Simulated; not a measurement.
# AlH5SeO3 at 3 levels of theory: results, times and hardware

AlH5SeO3 has 10 atoms, and is taken here as neutral and with spin multiplicity 1. A run at the CCSD(T)/def2-SVP level (117 basis functions) needed 23 s, on 2 threads of an Arm Neoverse V2. Every run below took under a minute.

Neighbour distances include: Al–Se 2.95 Å, Se–O 1.70 Å, Al–O 1.72 to 1.89 Å, Se–H 1.49 to 1.51 Å. Single points, computed with an electronic-structure code. Each one ran with 2 threads of an Arm Neoverse V2.
- MP2 (def2-TZVPP, 253 functions; 17 frozen orbitals): 8.7 s; energy −2870.55051 hartree, correlation energy −1.10725 hartree
- CCSD(T) (def2-SVP, 117 functions; 17 frozen orbitals): 23 s; energy −2869.69466 hartree, correlation energy −0.93440 hartree

No ratio is drawn from the two times, since the runs differ in settings.

Another geometry was used too. Neighbour distances include: Al–Se 2.75 Å, Se–O 1.63 Å, Al–O 1.64 to 1.92 Å, Se–H 1.47 to 1.51 Å. Single point, run with an electronic-structure code. Settings: def2-SVP (117 functions); no search from other starts. r²SCAN-D4 took 2.9 s on 2 threads of an Arm Neoverse V2. Result: energy −2872.02238 hartree, HOMO–LUMO gap 4.88 eV.

The CCSD(T)/def2-SVP run was launched with `dft run input.yaml --threads 2 --pin off --max-ram 5220MiB --events-out events.jsonl --progress --plain --runs-dir runs`.

Times are wall-clock times, each measured once on a host shared with other jobs, which makes it rough. The program was a development build of December 2026, and later builds may differ in speed. Unless noted, its times include a search for a lower state from other starts. The results hold for the settings shown, and need not be converged.
